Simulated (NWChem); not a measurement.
# What TPSS and M06-2X cost for C2H2O3S

C2H2O3S has 8 atoms, and is taken here as neutral and with spin multiplicity 1. A run at the M06-2X-D3(0)/3-21G level took 6.9 s in NWChem, on 1 thread of an Intel Xeon Platinum 8488C (Sapphire Rapids).

Neighbour distances include: C–S 1.68 Å, O–O 1.24 Å, C–C 1.20 Å, S–H 1.35 Å. No bond of normal length joins C2H2S and O3, which come within 3.65 Å. Single point, run with NWChem 7.3.0. Settings: 3-21G. M06-2X-D3(0) took 6.9 s on 1 thread of an Intel Xeon Platinum 8488C (Sapphire Rapids). Result: energy −697.04806 hartree.

Another geometry was used too. Neighbour distances include: C–S 1.68 Å, O–O 1.24 Å, C–C 1.20 Å, S–H 1.35 Å. No bond of normal length joins O3 and C2H2S, which come within 2.74 Å. Single point, run with NWChem 7.3.0. Settings: STO-3G. TPSS-D3(0) took 5.1 s on 1 thread of an Intel Xeon 6975P-C (Granite Rapids). Result: energy −692.60786 hartree.

The M06-2X-D3(0)/3-21G run was launched with `nwchem test.nw > test.out`.

Each time is the wall time of a single run on a host shared with other jobs, which makes it rough. The results hold for the settings shown, and need not be converged.
